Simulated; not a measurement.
# InO2: results and run times by method

InO2 has 3 atoms, and is taken here with a charge of +1 and with spin multiplicity 1. A run at the CCSDT(Q)/def2-SVP level (54 basis functions) finished in 4.4 min, on 1 thread of an Arm Neoverse V2.

Neighbour distances: In–O 1.86 Å. Single points, computed with an electronic-structure code. Settings: def2-SVP (54 functions); unrestricted; core potential. Each run used 1 thread of an Arm Neoverse V2.

| Method | Energy (hartree) | Correlation energy (hartree) | Wall time | Notes |
| --- | --- | --- | --- | --- |
| PBE | −339.81369 | – | 17 s |  |
| r²SCAN | −339.96174 | – | 35 s | also forces |
| HF | −338.39475 | – | 3.1 s |  |
| B3LYP | −340.02340 | – | 13 s |  |
| PBE0 | −339.80259 | – | 15 s | also forces |
| ωB97X-V | −339.88285 | – | 36 s |  |
| B2PLYP | −339.55633 | – | 16 s | 11 frozen orbitals |
| MP2 | −338.76353 | −0.62173 | 0.45 s | 6 frozen orbitals; no search from other starts |
| RPA@PBE | −338.88596 | −0.57628 | 20 s | 11 frozen orbitals |
| CCSD(T) | −338.74577 | −0.35102 | 48 s | 11 frozen orbitals; also forces |
| CCSDT(Q) | −338.74894 | −0.35417 | 4.4 min | 11 frozen orbitals |

No ratio to PBE is drawn for the higher levels, because of different settings or searches for a lower state. ⟨S²⟩ of the unrestricted determinant reaches 1.05, against 0.00 for a pure spin state. CCSDT(Q) lies 3.17 millihartree below CCSD(T).

The CCSDT(Q) run was launched with `dft run in.yaml --threads 1 --pin off --events-out ev --progress --plain --max-ram 2393MiB`.

Times are wall-clock times, each measured once on a host shared with other jobs, which makes it rough. The program was a development build of December 2026, and later builds may differ in speed. Unless noted, its times include a search for a lower state from other starts. Results belong to these settings; their convergence is not shown here.
